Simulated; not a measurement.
C5H3ClFP: results and run times by method

C5H3ClFP (SMILES Fc1ccpcc1Cl) has 11 atoms, and is taken here as neutral and with spin multiplicity 1. A run at the CCSD(T)/def2-SVP level (135 basis functions) finished in 38 s, on 2 threads of an Arm Neoverse V2.

Neighbour distances include: C–Cl 1.75 Å, C–P 1.74 to 1.75 Å, C–F 1.33 Å, C–C 1.39 to 1.40 Å. Single points, computed with an electronic-structure code. Each one ran with 2 threads of an Arm Neoverse V2.

Method   Basis                       Energy (hartree)  Correlation energy (hartree)  Wall time  Notes
MP2      def2-TZVPP (312 functions)  −1092.22809       −1.36098                      18 s       16 frozen orbitals
CCSD(T)  def2-SVP (135 functions)    −1091.41677       −1.16343                      38 s       16 frozen orbitals

No cost ratio is given, since the runs differ in settings.

Another geometry was used too. Neighbour distances include: C–Cl 1.73 Å, C–P 1.73 to 1.74 Å, C–F 1.35 Å, C–C 1.38 to 1.39 Å. Single point, computed with an electronic-structure code. Settings: def2-SVP (135 functions); no search from other starts. r²SCAN-D4 took 3.6 s on 2 threads of an Arm Neoverse V2. Result: energy −1093.04259 hartree, HOMO–LUMO gap 4.09 eV.

The CCSD(T)/def2-SVP run was launched with:
    dft run input.yaml --threads 2 --pin off --max-ram 5220MiB --events-out events.jsonl --progress --plain --runs-dir runs

Each time is the wall time of a single run on a shared host, where other jobs can slow it. The program was a development build of December 2026, and later builds may differ in speed. Unless noted, its times include a search for a lower state from other starts. The results hold for the settings shown, and need not be converged.
